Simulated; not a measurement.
Timings for Zn27Se27F: PBE, HSE06 and more

The system is a supercell of composition Zn27Se27F with a charge of −1 per cell. A run at the HSE06 level (55 atoms, 1×1×1 shifted k mesh) needed 46 s, on one NVIDIA H100 GPU and 2 threads of an AMD EPYC 7R13 (Zen 3).

Cell: 55 atoms, edges of 12.017 Å, angles of 60°, 22.31 Å³ per atom. Single points with forces, run with an electronic-structure code. Settings: no spin polarisation. Each one ran with one NVIDIA H100 GPU and 2 threads of an AMD EPYC 7R13 (Zen 3).

Method  Basis                         k mesh         Gap (eV)  Largest force (eV/Å)  Wall time
PBE     PAW (an earlier set), 420 eV  2×2×2 shifted  1.98      0.125                 9.2 s
r²SCAN  PAW (an earlier set), 500 eV  1×1×1 shifted  2.48      0.176                 6.1 s
HSE06   PAW (an earlier set), 420 eV  1×1×1 shifted  3.12      0.149                 46 s

No ratio to PBE is drawn for r²SCAN or HSE06, since the runs differ in settings.

Times are wall-clock times, each measured once on a host shared with other jobs, which makes it rough. Other jobs may have used the GPU too. The program was a development build of December 2026, and later builds may differ in speed. Gaps lie between the cell's highest filled and lowest empty level on the k mesh. The results hold for the settings shown, and need not be converged.
